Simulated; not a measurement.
# How long does CCSD(T) take for C2H8SSi2?

C2H8SSi2 has 13 atoms, and is taken here as neutral and with spin multiplicity 1. A run at the CCSD(T)/def2-TZVPP level (300 basis functions) took 2.8 min, on 4 threads of a virtual AMD Turin. Every run below took under five minutes.

Neighbour distances include: Si–Si 2.60 Å, C–S 1.79 Å, Si–C 1.89 to 1.90 Å, S–H 1.34 Å. Single points, run with an electronic-structure code. Each one ran with 4 threads of a virtual AMD Turin.

| Method | Basis | Energy (hartree) | Correlation energy (hartree) | HOMO–LUMO gap (eV) | Dipole (D) | Wall time | Notes |
| --- | --- | --- | --- | --- | --- | --- | --- |
| BLYP-D4 | def2-TZVPP (300 functions) | −1058.22050 | – | 4.13 | – | 2.8 s |  |
| revPBE-D4 | def2-TZVPP (300 functions) | −1058.07673 | – | 4.21 | – | 3.0 s |  |
| B97M-V | def2-TZVPP (300 functions) | −1058.01617 | – | 4.66 | – | 8.0 s |  |
| r²SCAN-D4 | def2-TZVPP (300 functions) | −1058.13327 | – | 4.71 | 2.00 | 5.5 s | also forces |
| HSE06-D4 | def2-TZVPP (300 functions) | −1057.76382 | – | 5.39 | – | 5.5 s |  |
| PBE0-D4 | def2-TZVPP (300 functions) | −1057.79041 | – | 6.16 | – | 5.0 s |  |
| r²SCAN0-D4 | def2-TZVPP (300 functions) | −1058.11789 | – | 6.51 | – | 6.5 s |  |
| PBE-QIDH | def2-TZVPP (300 functions) | −1057.51368 | – | – | – | 8.5 s | 17 frozen orbitals |
| MP2 | def2-QZVPP (564 functions) | −1056.70137 | −0.82197 | – | – | 31 s | 17 frozen orbitals |
| RPA@PBE | def2-TZVPP (300 functions) | −1057.13152 | −1.35087 | – | – | 6.0 s | 17 frozen orbitals |
| CCSD(T) | def2-TZVPP (300 functions) | −1056.71516 | −0.86875 | – | – | 2.8 min | 17 frozen orbitals |

With matching settings and hardware, PBE-QIDH/def2-TZVPP took about 3.1 times as long as BLYP-D4/def2-TZVPP, RPA@PBE/def2-TZVPP about 2.2 times and CCSD(T)/def2-TZVPP about 61 times. No ratio to BLYP-D4/def2-TZVPP is drawn for r²SCAN-D4/def2-TZVPP or MP2/def2-QZVPP, since the runs differ in settings.

Each time is the wall time of a single run on a host shared with other jobs, which makes it rough. The program was a development build of December 2026, and later builds may differ in speed. Unless noted, its times include a search for a lower state from other starts. Results belong to these settings; their convergence is not shown here.
